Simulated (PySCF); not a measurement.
# C8H11F3: results and run times by method

C8H11F3 (SMILES FC(F)(F)C1=CCCCCC1) has 22 atoms, and is taken here as neutral and with spin multiplicity 1. A run at the PBE0/6-31G* level (176 basis functions) took 32 s in PySCF, on 1 thread of an Arm Neoverse N1. Every run below took under five minutes.

Neighbour distances: C–F 1.34 to 1.35 Å, C–C 1.33 to 1.53 Å, C–H 1.08 to 1.09 Å. Single point, computed with PySCF 2.14.0 (with in-house routines). Settings: 6-31G* (176 functions); density fitting. PBE0 took 32 s on 1 thread of an Arm Neoverse N1. Result: energy −610.34327 hartree, HOMO–LUMO gap 7.29 eV, dipole 2.85 D.

The geometry is the same as above. NMR calculation, run with PySCF 2.14.0 (with in-house routines). Settings: 6-31G* (176 functions); density fitting. KT2 took 85 s on 1 thread of an Arm Neoverse N1. Result: mean C shielding 128.7 ppm, mean H shielding 29.86 ppm, HOMO–LUMO gap 5.10 eV.

Times are wall-clock times, each measured once on a shared host, where other jobs can slow it. Results belong to these settings; their convergence is not shown here.
